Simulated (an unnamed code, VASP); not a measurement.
# What r²SCAN cost for SrC2

The system is a crystal of composition SrC2. A relaxation of cell and atoms at the r²SCAN+rVV10 level (6 atoms, 12×12×4 k mesh) needed 26 min in VASP, with 1 MPI rank on an AMD EPYC (Zen 5).

Starting cell: 6 atoms, space group P6_3mc, edges of 2.776, 2.776 and 9.527 Å, angles of 90°, 90° and 120°, 10.59 Å³ per atom. Relaxation of cell and atoms, computed with VASP 6.6.1. Settings: plane waves to 660 eV with PAW (C, Sr_sv); a 12×12×4 k mesh; no spin polarisation. r²SCAN+rVV10 took 26 min with 1 MPI rank on an AMD EPYC (Zen 5). Result: relaxed volume 10.84 Å³/atom, no gap.

The time of r²SCAN+rVV10 includes a first relaxation with PBE, which took 4.1 min.

Starting cell: 6 atoms, space group P6_3mc, edges of 3.417, 3.417 and 11.469 Å, angles of 90°, 90° and 120°, 19.33 Å³ per atom. Relaxation of cell and atoms, computed with the unnamed code. Settings: plane waves to 420 eV with PAW; a 9×9×2 k mesh; no spin polarisation; PBEsol. Result: relaxed volume 10.59 Å³/atom, no gap.

Each step of the r²SCAN+rVV10 run was launched with `mpirun -np 1 vasp_std > vasp.out`.

Times are wall-clock times, each measured once on a shared host, where other jobs can slow it. Results belong to these settings; their convergence is not shown here.
